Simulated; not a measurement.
Timings for AlSi2H4O: PBE, CCSD(T) and more

AlSi2H4O has 8 atoms, and is taken here with a charge of +1 and with spin multiplicity 1. A run at the CCSD(T)/def2-TZVPP level (213 basis functions) needed 60 s, on 2 threads of an Arm Neoverse V2. Every run below took under five minutes.

Neighbour distances include: Si–Si 2.27 Å, Al–Si 2.31 to 2.87 Å, Si–O 1.61 Å, Si–H 1.48 to 1.60 Å. Single points, run with an electronic-structure code. Settings: def2-TZVPP (213 functions). Each one ran with 2 threads of an Arm Neoverse V2.

Method     Energy (hartree)  Correlation energy (hartree)  HOMO–LUMO gap (eV)  Wall time  Notes
PBE-D4     −898.33525        –                             –                   3.0 s
r²SCAN-D4  −898.72228        –                             –                   7.0 s
B3LYP-D4   −898.91069        –                             –                   3.6 s
PBE0-D4    −898.40553        –                             4.64                4.3 s
ωB97M-V    −898.75252        –                             –                   14 s
CCSD(T)    −897.37457        −0.59683                      –                   60 s       16 frozen orbitals

With matching settings and hardware, r²SCAN-D4 took about 2.3 times as long as PBE-D4, ωB97M-V about 4.7 times and CCSD(T) about 20 times.

The CCSD(T) run was launched with:
    dft run in.yaml --threads 2 --pin off --events-out ev --progress --plain --max-ram 4352MiB

Each time is the wall time of a single run on a shared host, where other jobs can slow it. The program was a development build of December 2026, and later builds may differ in speed. Unless noted, its times include a search for a lower state from other starts. The results hold for the settings shown, and need not be converged.
